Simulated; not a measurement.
How long does RPA@PBE take for NiP2H6I2?

NiP2H6I2 has 11 atoms, and is taken here as neutral and with spin multiplicity 1. A run at the RPA@PBE/def2-TZVP level (255 basis functions) took 23 s, on 4 threads of an Arm Neoverse N1, building on an earlier run. Every run below took under a minute.

Neighbour distances: Ni–I 2.50 to 2.51 Å, Ni–P 2.17 Å, P–H 1.42 Å. Single points, run with an electronic-structure code. Settings: def2-TZVP (255 functions); no search from other starts; core potential; started from an earlier run. Each one ran with 4 threads of an Arm Neoverse N1.

Method     Energy (hartree)  Correlation energy (hartree)  HOMO–LUMO gap (eV)  Dipole (D)  Wall time  Notes
PBE-D4     −2789.66520       –                             1.44                0.12        9.0 s      also forces
r²SCAN-D4  −2790.39872       –                             1.76                –           15 s
BHLYP-D4   −2790.03486       –                             6.41                –           19 s
LC-ωPBE    −2789.88429       –                             8.30                –           11 s
PBE0-D4    −2789.74597       –                             3.97                –           17 s
MP2        −2787.19075       −2.00831                      –                   –           26 s       23 frozen orbitals
RPA@PBE    −2787.80104       −2.79310                      –                   –           23 s       23 frozen orbitals

No ratio to PBE-D4 is drawn for the higher levels, since the runs differ in settings.

The RPA@PBE run was launched with:
    dft run in.yaml --threads 4 --pin off --events-out ev --progress --plain --max-ram 4787MiB

Each time is the wall time of a single run on a host shared with other jobs, which makes it rough. The program was a development build of December 2026, and later builds may differ in speed. Results belong to these settings; their convergence is not shown here.
